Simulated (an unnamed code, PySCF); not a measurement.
# What PBE and CCSD(T) cost for CdH2

CdH2 has 3 atoms, and is taken here with a charge of +1 and with spin multiplicity 2. A run at the CCSD(T)/def2-QZVPP level (148 basis functions) finished in the unnamed code, on one NVIDIA H100 GPU and 2 threads of an AMD EPYC 7R13 (Zen 3).

Neighbour distances: Cd–H 1.66 Å. Single points, run with PySCF 2.14.0. Settings: STO-3G (29 functions); unrestricted. Hardware for each run: 1 thread of an Arm Neoverse V1.

| Method | Energy (hartree) | Correlation energy (hartree) | Wall time | Notes |
| --- | --- | --- | --- | --- |
| PBE | −5413.82570 | – | 7.8 s |  |
| r²SCAN | −5414.57753 | – | 7.5 s |  |
| B3LYP | −5414.40444 | – | 7.2 s |  |
| M06-2X | −5414.54552 | – | 8.1 s |  |
| PBE0 | −5414.12194 | – | 5.4 s |  |
| B2PLYP | −5413.94756 | – | 5.7 s | 14 frozen orbitals |
| MP2 | −5412.47618 | −0.02186 | 0.87 s | 14 frozen orbitals |
| CISD | −5412.49391 | −0.03959 | 0.89 s | 14 frozen orbitals |
| CCSD(T) | −5412.49494 | −0.04062 | 1.3 s | 14 frozen orbitals |
| CCSDT | −5412.49524 | −0.04092 | 8.7 s | 14 frozen orbitals |

At the same numerical settings on the same kind of machine, PBE0 took about 0.69 times as long as PBE, B2PLYP about 0.73 times and CCSDT about 1.1 times. A ratio under one can come from fewer iterations or a quieter host. No ratio to PBE is drawn for MP2, CISD or CCSD(T), because of a very short run. CCSDT lies 0.30 millihartree below CCSD(T).

Another geometry was used too. Neighbour distances: Cd–H 1.68 Å. Single points, run with the unnamed code. Settings: unrestricted; core potential.

| Method | Basis | Energy (hartree) | Correlation energy (hartree) | Hardware | Notes |
| --- | --- | --- | --- | --- | --- |
| PBE-D4 | def2-TZVPP (84 functions) | −168.55694 | – | 2 threads, AMD EPYC 7R13 (Zen 3) |  |
| r²SCAN-D4 | def2-TZVPP (84 functions) | −168.61234 | – | 2 threads, AMD EPYC 7R13 (Zen 3) |  |
| ωB97M-V | def2-TZVPP (84 functions) | −168.47232 | – | 2 threads, AMD EPYC 7R13 (Zen 3) |  |
| B2PLYP | def2-TZVPP (84 functions) | −168.46833 | – | 2 threads, AMD EPYC 7R13 (Zen 3) | no frozen orbitals |
| CCSD(T) | def2-TZVPP (84 functions) | −168.34807 | −0.70718 | 2 threads, AMD EPYC 7R13 (Zen 3) | no frozen orbitals |
| CCSD(T) | def2-QZVPP (148 functions) | −168.43287 | −0.78991 | 1 × NVIDIA H100 + 2 threads, AMD EPYC 7R13 (Zen 3) | no frozen orbitals |

No ratio to PBE-D4/def2-TZVPP is drawn for the higher levels, because of different hardware or settings or searches for a lower state.

The CCSD(T)/def2-QZVPP run was launched with `dft run in.yaml --threads 2 --pin off --events-out ev --progress --plain --max-ram 32768MiB --backend cuda --devices 0, --max-vram 18GiB`.

Times are wall-clock times, each measured once on a host shared with other jobs, which makes it rough. Results belong to these settings; their convergence is not shown here.
